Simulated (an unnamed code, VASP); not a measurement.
Sn2GeAs4: PBEsol and r²SCAN

The system is a crystal of composition Sn2GeAs4. A relaxation of cell and atoms at the r²SCAN+rVV10 level (7 atoms, 4×4×6 k mesh) needed 51 s in the unnamed code, on 4 threads of an Arm Neoverse V2.

Starting cell: 7 atoms, space group Cmmm, edges of 6.840, 6.840 and 3.816 Å, angles of 90°, 90° and 107.4°, 24.34 Å³ per atom. Relaxation of cell and atoms, run with the unnamed code. Settings: plane waves to 500 eV with PAW; a 4×4×6 k mesh; no spin polarisation. r²SCAN+rVV10 took 51 s on 4 threads of an Arm Neoverse V2. Result: relaxed volume 24.29 Å³/atom, no gap.

The cell is the same as at the start above. Single point with forces and stress, run with VASP 6.6.1. Settings: plane waves to 500 eV with PAW (As, Ge_d, Sn_d); a 4×4×6 k mesh; no spin polarisation; PBEsol. Result: no gap, pressure 0.1 GPa, largest force 0.011 eV/Å.

The r²SCAN+rVV10 run was launched with:
    dft run input.yaml --threads 4 --pin off --max-ram 4608MiB --backend cpu --events-out ev --progress --plain --runs-dir out

Each time is the wall time of a single run on a host shared with other jobs, which makes it rough. The times of the unnamed code are those of a development build of December 2026. The results hold for the settings shown, and need not be converged.
